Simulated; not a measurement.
# Timings for TiCl3: PBE and r²SCAN

The system is a crystal of composition TiCl3. A run at the r²SCAN level (8 atoms, 6×6×6 k mesh) took 52 s, on 2 threads of an Intel Xeon 6975P-C (Granite Rapids). Every run below took under a minute.

Cell: 8 atoms, space group P-31m, edges of 6.138, 6.138 and 6.350 Å, angles of 90°, 90° and 120°, 25.90 Å³ per atom. Single points with forces, stress and populations, run with an electronic-structure code. Settings: a 6×6×6 k mesh; spin-polarised.
- PBE-D3(BJ) (plane waves to 420 eV with PAW): 53 s on 2 threads of an Intel Xeon at 2.7 GHz; no gap, pressure −1.4 GPa, largest force 0.073 eV/Å, net moment 2.00 μB
- r²SCAN (plane waves to 500 eV with PAW): 52 s on 2 threads of an Intel Xeon 6975P-C (Granite Rapids); gap 0.68 eV, pressure −0.2 GPa, largest force 0.148 eV/Å, net moment 0.00 μB

No cost ratio is given, since the runs differ in hardware and settings.

The r²SCAN run was launched with `dft run input.yaml --threads 2 --pin off --max-ram 5120MiB --backend cpu --events-out ev --progress --plain --runs-dir out`.

Times are wall-clock times, each measured once on a shared host, where other jobs can slow it. The times of the program are those of a development build of December 2026. With spin, its times can include a search for a lower state. Gaps are read on the k mesh, which can miss the band edges. Some runs may not have reached the lowest state. Results belong to these settings; their convergence is not shown here.
